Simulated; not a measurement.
# C5H4ClFO2: results and run times by method

C5H4ClFO2 (SMILES O=CC1C(Cl)=COC1F) has 13 atoms, and is taken here as neutral and with spin multiplicity 1. A run at the r²SCAN-D4/def2-SVP level (150 basis functions) finished in 1.6 s, on 4 threads of an Arm Neoverse V2. Every run below took under ten seconds.

Neighbour distances include: C–Cl 1.70 Å, C–F 1.37 Å, C–O 1.19 to 1.40 Å, C–C 1.33 to 1.54 Å. Single points, computed with an electronic-structure code. Each one ran with 4 threads of an Arm Neoverse V2.
- r²SCAN-D4 (def2-SVP, 150 functions; no search from other starts): 1.6 s; energy −902.65245 hartree
- HF (STO-3G, 53 functions): 0.20 s; energy −889.60808 hartree

No cost ratio is given, since the runs differ in settings.

The r²SCAN-D4/def2-SVP run was launched with `dft run input.yaml --threads 4 --pin off --max-ram 7830MiB --events-out events.jsonl --progress --plain --runs-dir runs`.

Times are wall-clock times, each measured once on a host shared with other jobs, which makes it rough. The program was a development build of December 2026, and later builds may differ in speed. Unless noted, its times include a search for a lower state from other starts. Results belong to these settings; their convergence is not shown here.
